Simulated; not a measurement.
# How long does CCSD(T) take for C3H7ClGeO?

C3H7ClGeO (SMILES Cl[C]1([GeH3])COC1) has 13 atoms, and is taken here as neutral and with spin multiplicity 1. A run at the CCSD(T)/def2-SVP level (141 basis functions) took 1.9 min, on 2 threads of an AMD EPYC (Zen 3).

Neighbour distances include: Ge–C 1.97 Å, C–Cl 1.79 Å, C–O 1.42 Å, C–C 1.54 Å. Single points, run with an electronic-structure code. Hardware for each run: 2 threads of an AMD EPYC (Zen 3).
- MP2 (def2-TZVPP, 312 functions; 18 frozen orbitals): 39 s; energy −2728.62217 hartree, correlation energy −1.18853 hartree
- CCSD(T) (def2-SVP, 141 functions; 18 frozen orbitals): 1.9 min; energy −2727.83503 hartree, correlation energy −1.04520 hartree

No cost ratio is given, since the runs differ in settings.

Another geometry was used too. Neighbour distances include: Ge–C 1.98 Å, C–Cl 1.77 Å, C–O 1.43 Å, C–C 1.52 Å. Single point, computed with an electronic-structure code. Settings: def2-SVP (141 functions); no search from other starts. r²SCAN-D4 took 5.7 s on 2 threads of an AMD EPYC (Zen 3). Result: energy −2730.20401 hartree, HOMO–LUMO gap 6.18 eV.

The CCSD(T)/def2-SVP run was launched with `dft run input.yaml --threads 2 --pin off --max-ram 5220MiB --events-out events.jsonl --progress --plain --runs-dir runs`.

Each time is the wall time of a single run on a host shared with other jobs, which makes it rough. The times of the program are those of a development build of December 2026. Unless noted, its times include a search for a lower state from other starts. The results hold for the settings shown, and need not be converged.
